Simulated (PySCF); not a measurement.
# C8H9F at 3 levels of theory: results, times and hardware

C8H9F (SMILES FCC1=CC=CC12CC2) has 18 atoms, and is taken here as neutral and with spin multiplicity 1. An NMR calculation at the PBE0/pcSseg-1 level (198 basis functions) took 25 s in PySCF, on 1 thread of an Arm Neoverse V2. Every run below took under a minute.

Neighbour distances: C–F 1.38 Å, C–C 1.35 to 1.52 Å, C–H 1.07 to 1.10 Å. NMR calculations, run with PySCF 2.14.0 (with in-house routines). Settings: density fitting. Hardware for each run: 1 thread of an Arm Neoverse V2.

| Method | Basis | Mean C shielding (ppm) | Mean H shielding (ppm) | HOMO–LUMO gap (eV) | Wall time | Notes |
| --- | --- | --- | --- | --- | --- | --- |
| KT2 | MINI (54 functions) | 150.8 | 26.41 | 3.66 | 8.5 s |  |
| PBE0 | pcSseg-1 (198 functions) | 95.1 | 27.53 | 5.49 | 25 s | also field gradients |
| ωB97X | MINI (54 functions) | 152.7 | 26.67 | 10.14 | 13 s | also fields on a grid |

No ratio to KT2/MINI is drawn for PBE0/pcSseg-1 or ωB97X/MINI, since the runs differ in settings.

Times are wall-clock times, each measured once on a host shared with other jobs, which makes it rough. Results belong to these settings; their convergence is not shown here.
